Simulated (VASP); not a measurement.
The cost of calculations on BaSrNb4O12

The system is a crystal of composition BaSrNb4O12. A run at the r²SCAN level (18 atoms, 4×4×3 k mesh) finished in 21 min in VASP, with 1 MPI rank on an Intel Xeon.

Cell: 18 atoms, space group P4/mmm, edges of 5.709, 5.709 and 8.071 Å, angles of 90°, 14.61 Å³ per atom. Single points with forces, stress and field gradients, computed with VASP 6.6.1. Settings: a 4×4×3 k mesh; no spin polarisation.

Method  Basis                                 Gap (eV)  Pressure (GPa)  Largest force (eV/Å)  Wall time  Hardware
PBE     PAW (Ba_sv, Nb_sv, O, Sr_sv), 520 eV  1.39      −4.7            0.045                 8.7 min    1 MPI rank, Intel Xeon Platinum 8259CL (Cascade Lake)
r²SCAN  PAW (Ba_sv, Nb_sv, O, Sr_sv), 580 eV  1.75      −8.2            0.043                 21 min     1 MPI rank, Intel Xeon

No ratio is drawn from the two times, since the runs differ in hardware and settings. The time of r²SCAN includes a first step with PBE, which took 5.6 min.

Each step of the r²SCAN run was launched with:
    mpirun -np 1 vasp_std > vasp.out

Times are wall-clock times, each measured once on a host shared with other jobs, which makes it rough. Gaps are read on the k mesh, which can miss the band edges. Results belong to these settings; their convergence is not shown here.
